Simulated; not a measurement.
# How long does PBE0 take for HSe2?

HSe2 has 3 atoms, and is taken here as neutral and with spin multiplicity 4, which need not be its ground state. A geometry optimisation at the PBE0/def2-TZVP level (102 basis functions) took 51 s, on 1 thread of an Arm Neoverse V1. Every run below took under five minutes.

Neighbour distances at the start: Se–Se 2.94 Å, Se–H 1.44 Å. Geometry optimisation, computed with an electronic-structure code. Settings: def2-TZVP (102 functions); unrestricted. PBE0 took 51 s on 1 thread of an Arm Neoverse V1. Result: energy −4803.06010 hartree, dipole 0.61 D.

Another geometry was used too. Neighbour distances: Se–Se 2.74 Å, Se–H 1.47 Å. Single point, computed with an electronic-structure code. Settings: def2-QZVPP (208 functions); unrestricted. HF took 1.7 min on 1 thread of an Arm Neoverse V2. Result: energy −4800.31590 hartree.

The PBE0/def2-TZVP run was launched with `dft run in.yaml --threads 1 --pin off --events-out ev --progress --plain --max-ram 2176MiB`.

Each time is the wall time of a single run on a host shared with other jobs, which makes it rough. The program was a development build of December 2026, and later builds may differ in speed. Unless noted, its times include a search for a lower state from other starts. The results hold for the settings shown, and need not be converged.
